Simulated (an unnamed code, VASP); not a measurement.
Timings for Ga2Si6C6N2: PBEsol, HSE06 and more

The system is an interface cell of composition Ga2Si6C6N2. A run at the HSE06 level (16 atoms, 4×3×1 k mesh) finished in 6.0 s in the unnamed code, on one NVIDIA GB300 GPU and 8 threads of an Arm Neoverse V2.

Cell: 16 atoms, edges of 3.081, 4.357 and 12.433 Å, angles of 90°. Single points with forces, populations and analysis of states, run with the unnamed code. Settings: a 4×3×1 k mesh; no spin polarisation. Each one ran with one NVIDIA GB300 GPU and 8 threads of an Arm Neoverse V2.

Method  Basis        Gap (eV)  Largest force (eV/Å)  Wall time
r²SCAN  PAW, 500 eV  1.99      0.099                 1.9 s
HSE06   PAW, 420 eV  2.52      0.127                 6.0 s

No cost ratio is given, since the runs differ in settings.

The cell is the same as above. Single points with forces and stress, run with VASP 6.6.1. Settings: no spin polarisation. Each one ran with 1 MPI rank on an AMD EPYC (Zen 5).

Method  Basis                         k mesh  Gap (eV)  Largest force (eV/Å)
PBEsol  PAW (C, Ga_d, N, Si), 520 eV  6×4×2   1.51      0.031
r²SCAN  PAW (C, Ga_d, N, Si), 580 eV  4×3×1   2.00      0.174

The HSE06 run was launched with:
    dft run in.yaml --threads 8 --pin off --max-ram 118750MiB --runs-dir r --events-out ev --progress --plain --backend cuda --devices 0,

Times are wall-clock times, each measured once on a host shared with other jobs, which makes it rough. Other jobs may have used the GPU too. The times of the unnamed code are those of a development build of December 2026. Gaps lie between the cell's highest filled and lowest empty level on the k mesh. Results belong to these settings; their convergence is not shown here.
